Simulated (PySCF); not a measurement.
# What B97-2 and PBE0 cost for C4H2F3NS

C4H2F3NS (SMILES N#CC(C=S)C(F)(F)F) has 11 atoms, and is taken here as neutral and with spin multiplicity 1. An NMR calculation at the PBE0/pcSseg-1 level (170 basis functions) finished in 24 s in PySCF, on 1 thread of an Arm Neoverse V1. Every run below took under a minute.

Neighbour distances include: C–S 1.61 Å, C–F 1.33 to 1.34 Å, C–N 1.14 Å, C–C 1.45 to 1.54 Å. NMR calculations, run with PySCF 2.14.0 (with in-house routines). Settings: density fitting. Each one ran with 1 thread of an Arm Neoverse V1.
- B97-2 (Sadlej pVTZ, 242 functions): 37 s; mean C shielding 63.9 ppm, mean H shielding 23.90 ppm, HOMO–LUMO gap 3.87 eV
- PBE0 (pcSseg-1, 170 functions; also field gradients and a triplet excitation): 24 s; mean C shielding 48.5 ppm, mean H shielding 24.03 ppm, HOMO–LUMO gap 4.18 eV

No ratio is drawn from the two times, since the runs differ in settings.

Each time is the wall time of a single run on a host shared with other jobs, which makes it rough. Results belong to these settings; their convergence is not shown here.
